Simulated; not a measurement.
# The cost of calculations on C5H8B2

C5H8B2 (SMILES BC1=CC=CC1B) has 15 atoms, and is taken here as neutral and with spin multiplicity 1. A run at the r²SCAN-D4/def2-SVP level (138 basis functions) needed 3.0 s, on 2 threads of an Intel Xeon Platinum 8259CL (Cascade Lake).

Neighbour distances: C–C 1.35 to 1.51 Å, B–C 1.52 to 1.58 Å, C–H 1.08 to 1.10 Å, B–H 1.17 Å. Single points, computed with an electronic-structure code. Hardware for each run: 2 threads of an Intel Xeon Platinum 8259CL (Cascade Lake).

| Method | Basis | Energy (hartree) | HOMO–LUMO gap (eV) | Wall time | Notes |
| --- | --- | --- | --- | --- | --- |
| r²SCAN-D4 | def2-SVP (138 functions) | −244.62948 | 3.43 | 3.0 s | no search from other starts |
| HF | STO-3G (43 functions) | −240.35242 | – | 0.54 s |  |

No cost ratio is given, since the runs differ in settings.

The r²SCAN-D4/def2-SVP run was launched with `dft run input.yaml --threads 2 --pin off --max-ram 5220MiB --events-out events.jsonl --progress --plain --runs-dir runs`.

Times are wall-clock times, each measured once on a shared host, where other jobs can slow it. The program was a development build of December 2026, and later builds may differ in speed. Unless noted, its times include a search for a lower state from other starts. Results belong to these settings; their convergence is not shown here.
